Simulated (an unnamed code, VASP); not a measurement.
# The cost of calculations on InAs

The system is a crystal of composition InAs. A relaxation of cell and atoms at the HSE06 level (2 atoms, 4×4×4 k mesh) took 35 min in VASP, with 1 MPI rank on an Intel Xeon Platinum 8259CL (Cascade Lake).

Starting cell: 2 atoms, space group F-43m, edges of 4.268 Å, angles of 60°, 27.49 Å³ per atom. Relaxations of cell and atoms, run with VASP 6.6.1. Settings: plane waves to 600 eV with PAW (As, In_d); no spin polarisation.

| Method | k mesh | Relaxed volume (Å³/atom) | Gap (eV) | Wall time | Hardware | Notes |
| --- | --- | --- | --- | --- | --- | --- |
| PBE | 8×8×8 | 29.63 | none | 44 s | 1 MPI rank, Intel Xeon 6975P-C (Granite Rapids) |  |
| RPBE | 8×8×8 | 30.61 | none | 32 s | 1 MPI rank, Intel Xeon 6975P-C (Granite Rapids) |  |
| r²SCAN+rVV10 | 8×8×8 | 28.20 | 0.12 | 4.5 min | 1 MPI rank, Intel Xeon 6975P-C (Granite Rapids) |  |
| HF | 4×4×4 | 28.98 | 6.01 | 15 min | 1 MPI rank, AMD EPYC 7R13 (Zen 3) | PRECFOCK = Fast |
| HSE06 | 4×4×4 | 28.46 | 0.40 | 35 min | 1 MPI rank, Intel Xeon Platinum 8259CL (Cascade Lake) |  |
| PBE0 | 4×4×4 | 28.37 | 1.06 | 26 min | 1 MPI rank, Intel Xeon Platinum 8488C (Sapphire Rapids) |  |

No ratio to PBE is drawn for r²SCAN+rVV10, HSE06 or PBE0, since the runs differ in hardware or settings. The cell relaxes to 28.20 Å³ per atom with r²SCAN+rVV10, against 29.63 with PBE. The times of r²SCAN+rVV10, HF, HSE06 and PBE0 include a first step with PBE, which took 9.7 s, 9.1 s, 9.0 s and 12 s. A busy host probably lengthened the run of r²SCAN+rVV10.

The cell is the same as at the start above. Single points with forces and stress, run with the unnamed code. Settings: no spin polarisation.

| Method | Basis | k mesh | Gap (eV) | Pressure (GPa) | Hardware | Notes |
| --- | --- | --- | --- | --- | --- | --- |
| PBE | all-electron LAPW | 4×4×4 | none | 4.9 | 1 thread, Arm Neoverse V1 |  |
| r²SCAN | PAW, 500 eV | 8×8×8 | 0.28 | 2.3 | 1 thread, Intel Xeon at 2.3 GHz |  |
| HF | PAW, 420 eV | 4×4×4 | 6.33 | 5.3 | 2 threads, Intel Xeon Platinum 8375C (Ice Lake) | also bands on a path |
| HSE06 | PAW, 420 eV | 4×4×4 | 0.62 | 2.4 | 2 threads, Intel Xeon Platinum 8375C (Ice Lake) | also bands on a path |
| HSE06 | PAW, 420 eV | 6×6×6 | 0.57 | 2.2 | 1 × NVIDIA H100 + 2 threads, AMD EPYC 7R13 (Zen 3) | also bands on a path |

No ratio to PBE is drawn for r²SCAN, HSE06 (CPU) or HSE06 (GPU), since the runs differ in hardware and settings.

Each step of the HSE06 (VASP) run was launched with `mpirun -np 1 vasp_std > vasp.out`.

Times are wall-clock times, each measured once on a shared host, where other jobs can slow it. The unnamed code was a development build of December 2026. Gaps are read on the k mesh, which can miss the band edges. The 4×4×4 mesh is coarse, and a denser one would cost more. Results belong to these settings; their convergence is not shown here.
